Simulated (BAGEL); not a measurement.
# How long does B3LYP take for C3H4NO?

C3H4NO (SMILES N#CCC[O-]) has 9 atoms, and is taken here with a charge of −1 and with spin multiplicity 1. A run at the B3LYP/6-31G* level (78 basis functions) needed 12 s in BAGEL, on 1 thread of an Intel Xeon Platinum 8488C (Sapphire Rapids). Every run below took under a minute.

Neighbour distances: C–O 1.28 Å, C–N 1.16 Å, C–C 1.41 to 1.66 Å, C–H 1.09 to 1.14 Å. Single points, computed with BAGEL 1.2.2. Settings: 6-31G* (78 functions); density fitting with qzvpp-jkfit. Each one ran with 1 thread of an Intel Xeon Platinum 8488C (Sapphire Rapids).

| Method | Energy (hartree) | HOMO–LUMO gap (eV) | Wall time |
| --- | --- | --- | --- |
| HF | −245.18787 | 13.19 | 2.0 s |
| B3LYP | −246.66086 | 5.02 | 12 s |
| PBE0 | −246.37658 | 5.51 | 16 s |

No ratio to HF is drawn for B3LYP or PBE0, because of a very short run. The highest filled level lies above zero in at least one run, where the extra charge is then held only by the finite basis.

The B3LYP run was launched with `BAGEL_NUM_THREADS=1 BAGEL dft.json > dft.out`.

Times are wall-clock times, each measured once on a host shared with other jobs, which makes it rough. The results hold for the settings shown, and need not be converged.
